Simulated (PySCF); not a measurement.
# C5H8O: results and run times by method

C5H8O (SMILES OCC1=CCC1) has 14 atoms, and is taken here as neutral and with spin multiplicity 1. A TDDFT calculation at the PBE0/def2-SVPD level (187 basis functions) needed 36 s in PySCF, on 1 thread of an Intel Xeon Platinum 8259CL (Cascade Lake). Every run below took under a minute.

Neighbour distances: C–O 1.41 Å, C–C 1.33 to 1.55 Å, O–H 0.96 Å, C–H 1.08 to 1.10 Å. TDDFT calculations with polarisability, run with PySCF 2.14.0 (with in-house routines). Settings: def2-SVPD (187 functions); density fitting. Hardware for each run: 1 thread of an Intel Xeon Platinum 8259CL (Cascade Lake).

| Method | Lowest singlet excitation (eV) | HOMO–LUMO gap (eV) | Wall time | Notes |
| --- | --- | --- | --- | --- |
| OPBE | 5.92 | 5.47 | 27 s | 6 singlets and 5 triplets; continuum solvent, dimethylsulfoxide |
| PBE0 | 6.47 | 7.53 | 36 s | 6 singlets and 2 triplets; also fields on a grid |

No cost ratio is given, since the runs differ in settings.

Each time is the wall time of a single run on a host shared with other jobs, which makes it rough. The results hold for the settings shown, and need not be converged.
